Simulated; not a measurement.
# Timings for HSeO2: PBE, CCSD(T) and more

HSeO2 has 4 atoms, and is taken here as neutral and with spin multiplicity 2. A run at the CCSD(T)/def2-TZVPP level (124 basis functions) took 54 s, on 2 threads of an Arm Neoverse V2.

Neighbour distances: Se–O 1.62 to 1.78 Å, O–H 0.97 Å. Single points, run with an electronic-structure code. Settings: def2-TZVPP (124 functions); unrestricted. Each run used 2 threads of an Arm Neoverse V2.
- PBE-D4: 1.6 s; energy −2552.12368 hartree
- r²SCAN-D4: 3.7 s; energy −2552.54361 hartree
- B3LYP-D4: 2.1 s; energy −2552.66074 hartree
- PBE0-D4: 2.0 s; energy −2552.18048 hartree
- ωB97M-V: 8.0 s; energy −2552.44421 hartree
- CCSD(T) (11 frozen orbitals): 54 s; energy −2550.93136 hartree, correlation energy −0.77539 hartree

No ratio to PBE-D4 is drawn for the higher levels, because of different settings or searches for a lower state.

The CCSD(T) run was launched with `dft run in.yaml --threads 2 --pin off --events-out ev --progress --plain --max-ram 4352MiB`.

Times are wall-clock times, each measured once on a shared host, where other jobs can slow it. The program was a development build of December 2026, and later builds may differ in speed. Unless noted, its times include a search for a lower state from other starts. Results belong to these settings; their convergence is not shown here.
